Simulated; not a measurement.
# Hf3O4: results and run times by method

Hf3O4 has 7 atoms, and is taken here with a charge of +1 and with spin multiplicity 2. A run at the MP2/def2-TZVP level (244 basis functions) needed 18 s, on 4 threads of an Arm Neoverse V1, building on an earlier run. Every run below took under five minutes.

Neighbour distances: Hf–Hf 2.77 to 3.01 Å, Hf–O 1.94 to 2.20 Å, O–O 1.51 Å. Single points, run with an electronic-structure code. Settings: def2-TZVP (244 functions); unrestricted; no search from other starts; core potential; started from an earlier run. Each one ran with 4 threads of an Arm Neoverse V1.

| Method | Energy (hartree) | Correlation energy (hartree) | Wall time | Notes |
| --- | --- | --- | --- | --- |
| PBE-D4 | −444.74022 | – | 26 s | also forces |
| r²SCAN-D4 | −444.89073 | – | 63 s |  |
| HF | −441.87716 | – | 26 s |  |
| PBE0-D4 | −444.59066 | – | 43 s |  |
| r²SCAN0-D4 | −444.68350 | – | 85 s |  |
| MP2 | −443.60871 | −1.73154 | 18 s | 4 frozen orbitals |

No ratio to PBE-D4 is drawn for the higher levels, since the runs differ in settings. ⟨S²⟩ of the unrestricted determinant reaches 2.09, against 0.75 for a pure spin state.

The MP2 run was launched with `dft run in.yaml --threads 4 --pin off --events-out ev --progress --plain --max-ram 8704MiB`.

Each time is the wall time of a single run on a shared host, where other jobs can slow it. The times of the program are those of a development build of December 2026. The results hold for the settings shown, and need not be converged.
